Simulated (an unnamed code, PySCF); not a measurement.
C5H4N2 at 4 levels of theory: results, times and hardware

C5H4N2 (SMILES N#CC1CC1C#N) has 11 atoms, and is taken here as neutral and with spin multiplicity 1. A run at the CCSD(T)/def2-SVP level (118 basis functions) took 32 s in the unnamed code, on 2 threads of an Intel Xeon at 2.5 GHz (Skylake/Cascade Lake).

Neighbour distances: C–N 1.16 Å, C–C 1.44 to 1.53 Å, C–H 1.09 to 1.10 Å. Single points, run with the unnamed code. Hardware for each run: 2 threads of an Intel Xeon at 2.5 GHz (Skylake/Cascade Lake).

Method   Basis                       Energy (hartree)  Correlation energy (hartree)  Wall time  Notes
MP2      def2-TZVPP (273 functions)  −301.78372        −1.16159                      21 s       7 frozen orbitals
CCSD(T)  def2-SVP (118 functions)    −301.31462        −1.03283                      32 s       7 frozen orbitals

No cost ratio is given, since the runs differ in settings.

Another geometry was used too. Neighbour distances: C–N 1.14 Å, C–C 1.42 to 1.52 Å, C–H 1.08 Å. NMR calculation, computed with PySCF 2.14.0 (with in-house routines). Settings: pcSseg-1 (139 functions); density fitting; PBE0. Result: mean C shielding 130.8 ppm, mean H shielding 30.17 ppm, HOMO–LUMO gap 8.63 eV.

Neighbour distances: C–N 1.14 Å, C–C 1.42 to 1.52 Å, C–H 1.08 Å. Single point, run with the unnamed code. Settings: def2-SVP (118 functions); no search from other starts. r²SCAN-D4 took 3.9 s on 2 threads of an Intel Xeon at 2.5 GHz (Skylake/Cascade Lake). Result: energy −301.96784 hartree, HOMO–LUMO gap 6.77 eV.

The CCSD(T)/def2-SVP run was launched with:
    dft run input.yaml --threads 2 --pin off --max-ram 5220MiB --events-out events.jsonl --progress --plain --runs-dir runs

Times are wall-clock times, each measured once on a host shared with other jobs, which makes it rough. The unnamed code was a development build of December 2026, and later builds may differ in speed. Unless noted, its times include a search for a lower state from other starts. The results hold for the settings shown, and need not be converged.
